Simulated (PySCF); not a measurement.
# C6H13OP: results and run times by method

C6H13OP (SMILES C[PH](=O)C1CCCC1) has 21 atoms, and is taken here as neutral and with spin multiplicity 1. An NMR calculation at the PBE0/pcSseg-1 level (208 basis functions) finished in 37 s in PySCF, on 1 thread of an Arm Neoverse V2. Every run below took under a minute.

Neighbour distances include: P–O 1.50 Å, C–P 1.81 to 1.84 Å, C–C 1.53 to 1.55 Å, P–H 1.43 Å. NMR calculations, run with PySCF 2.14.0 (with in-house routines). Settings: pcSseg-1 (208 functions); density fitting. Each run used 1 thread of an Arm Neoverse V2.
- PBE: 51 s; mean C shielding 151.1 ppm, mean H shielding 29.21 ppm, HOMO–LUMO gap 6.11 eV
- PBE0 (continuum solvent, methanol): 37 s; mean C shielding 157.6 ppm, mean H shielding 29.26 ppm, HOMO–LUMO gap 8.90 eV

No cost ratio is given, since the runs differ in settings.

Times are wall-clock times, each measured once on a host shared with other jobs, which makes it rough. The results hold for the settings shown, and need not be converged.
